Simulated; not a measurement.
# Si3H5: results and run times by method

Si3H5 (SMILES [SiH][SiH2][SiH2+]) has 8 atoms, and is taken here with a charge of +1 and with spin multiplicity 1. A run at the r²SCAN-D4/def2-SVP level (79 basis functions) finished in 1.0 s, on 1 thread of an Intel Xeon 6975P-C (Granite Rapids).

Neighbour distances: Si–Si 2.32 to 2.36 Å, Si–H 1.47 to 1.49 Å. Single points, computed with an electronic-structure code. Each one ran with 1 thread of an Intel Xeon 6975P-C (Granite Rapids).

| Method | Basis | Energy (hartree) | HOMO–LUMO gap (eV) | Wall time | Notes |
| --- | --- | --- | --- | --- | --- |
| r²SCAN-D4 | def2-SVP (79 functions) | −870.72134 | 1.62 | 1.0 s | no search from other starts |
| HF | STO-3G (32 functions) | −859.45575 | – | 0.12 s |  |

No ratio is drawn from the two times, since the runs differ in settings.

The r²SCAN-D4/def2-SVP run was launched with `dft run input.yaml --threads 1 --pin off --max-ram 2610MiB --events-out events.jsonl --progress --plain --runs-dir runs`.

Times are wall-clock times, each measured once on a host shared with other jobs, which makes it rough. The times of the program are those of a development build of December 2026. Unless noted, its times include a search for a lower state from other starts. Results belong to these settings; their convergence is not shown here.
